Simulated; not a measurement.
# Si2HBrCl: results and run times by method

Si2HBrCl has 5 atoms, and is taken here with a charge of +1 and with spin multiplicity 1. A run at the CCSD(T)/def2-TZVP level (165 basis functions) took 30 s, on 2 threads of an Intel Xeon Platinum 8375C (Ice Lake).

Neighbour distances: Si–Br 2.40 to 2.46 Å, Si–Cl 2.02 Å, Si–Si 2.39 Å, Si–H 1.48 Å. Single points, computed with an electronic-structure code. Each one ran with 2 threads of an Intel Xeon Platinum 8375C (Ice Lake).

| Method | Basis | Energy (hartree) | Correlation energy (hartree) | HOMO–LUMO gap (eV) | Wall time | Notes |
| --- | --- | --- | --- | --- | --- | --- |
| PBE0 | def2-TZVPD (198 functions) | −3613.03959 | – | 3.65 | 7.5 s | also forces |
| CCSD(T) | def2-TZVP (165 functions) | −3610.88562 | −0.71775 | – | 30 s | 24 frozen orbitals |

No ratio is drawn from the two times, since the runs differ in settings.

The CCSD(T)/def2-TZVP run was launched with `dft run input.yaml --threads 2 --pin off --max-ram 4350MiB --events-out events.jsonl --progress --plain --runs-dir runs`.

Times are wall-clock times, each measured once on a host shared with other jobs, which makes it rough. The program was a development build of December 2026, and later builds may differ in speed. Unless noted, its times include a search for a lower state from other starts. Results belong to these settings; their convergence is not shown here.
